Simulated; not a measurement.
# How long does r²SCAN take for BaAlSi?

The system is a crystal of composition BaAlSi. A relaxation of cell and atoms at the r²SCAN level (3 atoms, 12×12×8 k mesh) finished in 4.1 min, on 1 thread of an AMD EPYC (Zen 3).

Starting cell: 3 atoms, space group P-6m2, edges of 4.318, 4.318 and 5.167 Å, angles of 90°, 90° and 120°, 27.82 Å³ per atom. Relaxations of cell and atoms, computed with an electronic-structure code. Settings: a 12×12×8 k mesh; no spin polarisation. Hardware for each run: 1 thread of an AMD EPYC (Zen 3).

| Method | Basis | Relaxed volume (Å³/atom) | Gap (eV) | Wall time |
| --- | --- | --- | --- | --- |
| PBE-D3(BJ) | PAW, 420 eV | 26.88 | none | 1.9 min |
| PBEsol | PAW, 420 eV | 26.85 | none | 1.8 min |
| r²SCAN | PAW, 500 eV | 27.89 | none | 4.1 min |

No ratio to PBE-D3(BJ) is drawn for r²SCAN, since the runs differ in settings.

The r²SCAN run was launched with `dft run input.yaml --threads 1 --pin off --max-ram 2560MiB --backend cpu --events-out ev --progress --plain --runs-dir out`.

Times are wall-clock times, each measured once on a shared host, where other jobs can slow it. The program was a development build of December 2026, and later builds may differ in speed. Results belong to these settings; their convergence is not shown here.
